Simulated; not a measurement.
# Ba2V3Tl5O12: results and run times by method

The system is a periodic cell of composition Ba2V3Tl5O12. A run at the r²SCAN level (22 atoms, 4×4×2 k mesh) needed 2.0 min, on 1 thread of an Intel Xeon Platinum 8488C (Sapphire Rapids).

Starting cell: 22 atoms, space group P-4, edges of 5.520, 5.520 and 13.510 Å, angles of 90°, 18.71 Å³ per atom. Relaxation of cell and atoms, computed with an electronic-structure code. Further output: populations. Settings: plane waves to 420 eV with PAW; a 2×2×1 k mesh; spin-polarised. PBE took 12 min on 1 thread of an Intel Xeon Platinum 8488C (Sapphire Rapids). Result: relaxed volume 21.27 Å³/atom, no gap.

Another cell: 22 atoms, space group P-4, edges of 6.545, 6.545 and 13.575 Å, angles of 90°, 26.44 Å³ per atom. Single point with forces and stress, run with an electronic-structure code. Settings: plane waves to 500 eV with PAW; a 4×4×2 k mesh; no spin polarisation. r²SCAN took 2.0 min on 1 thread of an Intel Xeon Platinum 8488C (Sapphire Rapids). Result: gap 1.25 eV, pressure −1.7 GPa, largest force 0.436 eV/Å.

The r²SCAN run was launched with `dft run input.yaml --threads 1 --pin off --max-ram 2816MiB --backend cpu --events-out ev --progress --plain --runs-dir out`.

Times are wall-clock times, each measured once on a shared host, where other jobs can slow it. The program was a development build of December 2026, and later builds may differ in speed. Gaps are read on the k mesh, which can miss the band edges. The 2×2×1 mesh is coarse, and a denser one would cost more. Some runs may not have reached the lowest state. Results belong to these settings; their convergence is not shown here.
